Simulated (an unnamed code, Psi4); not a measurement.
# Li2I2 at 15 levels of theory: results, times and hardware

Li2I2 has 4 atoms, and is taken here as neutral and with spin multiplicity 1. A run at the CCSD(T)/def2-TZVPP level (138 basis functions) took 23 s in the unnamed code, on 4 threads of an Arm Neoverse V2, building on an earlier run. Every run below took under a minute.

Neighbour distances: Li–I 2.58 Å, Li–Li 2.83 Å. Single points, computed with the unnamed code. Settings: core potential; started from an earlier run. Each one ran with 4 threads of an Arm Neoverse V2.

| Method | Basis | Energy (hartree) | Correlation energy (hartree) | HOMO–LUMO gap (eV) | Wall time | Notes |
| --- | --- | --- | --- | --- | --- | --- |
| BLYP-D4 | def2-TZVP (128 functions) | −610.55731 | – | 4.22 | 0.90 s | no search from other starts |
| PBE-D4 | def2-TZVP (128 functions) | −610.59646 | – | 4.40 | 0.70 s | no search from other starts |
| B97M-V | def2-TZVP (128 functions) | −610.68510 | – | 4.75 | 3.7 s | no search from other starts |
| r²SCAN-D4 | def2-TZVP (128 functions) | −610.89496 | – | 5.28 | 2.0 s | no search from other starts; also forces |
| HF | def2-TZVP (128 functions) | −608.45113 | – | 10.05 | 0.75 s | no search from other starts |
| B3LYP-D4 | def2-TZVP (128 functions) | −610.88360 | – | 5.54 | 1.1 s | no search from other starts |
| HSE06-D4 | def2-TZVP (128 functions) | −610.65761 | – | 5.34 | 1.2 s | no search from other starts |
| PBE0-D4 | def2-TZVP (128 functions) | −610.66271 | – | 6.04 | 1.3 s |  |
| PBE-QIDH | def2-TZVP (128 functions) | −610.36508 | – | – | 1.9 s | 8 frozen orbitals; no search from other starts |
| MP2 | def2-TZVP (128 functions) | −609.52119 | −1.07005 | – | 0.85 s | 8 frozen orbitals; no search from other starts |
| RPA@PBE | def2-TZVP (128 functions) | −609.80965 | −1.38056 | – | 2.1 s | 8 frozen orbitals; no search from other starts |
| CCSD(T) | def2-TZVPP (138 functions) | −609.49967 | −1.04691 | – | 23 s | 8 frozen orbitals; no search from other starts |

No ratio to PBE-D4/def2-TZVP is drawn for the higher levels, because of different settings or a start from an earlier run.

Another geometry was used too. Neighbour distances: Li–I 2.71 Å, Li–Li 3.11 Å. Single points, computed with Psi4 1.11. Settings: def2-SVP (70 functions); core potential. Each run used 1 thread of an Intel Xeon 6975P-C (Granite Rapids).

| Method | Energy (hartree) | Correlation energy (hartree) | HOMO–LUMO gap (eV) | Notes |
| --- | --- | --- | --- | --- |
| HSE06 | −610.62966 | – | 5.02 |  |
| DSD-PBEP86 | −609.59213 | – | – | 8 frozen orbitals; density fitting for correlation |
| MP3 | −608.69195 | −0.26846 | – | 8 frozen orbitals |

No ratio to HSE06 is drawn for DSD-PBEP86 or MP3, since the runs differ in settings.

The CCSD(T)/def2-TZVPP run was launched with `dft run in.yaml --threads 4 --pin off --events-out ev --progress --plain --max-ram 3916MiB`.

Each time is the wall time of a single run on a host shared with other jobs, which makes it rough. The times of the unnamed code are those of a development build of December 2026. Unless noted, its times include a search for a lower state from other starts. The results hold for the settings shown, and need not be converged.
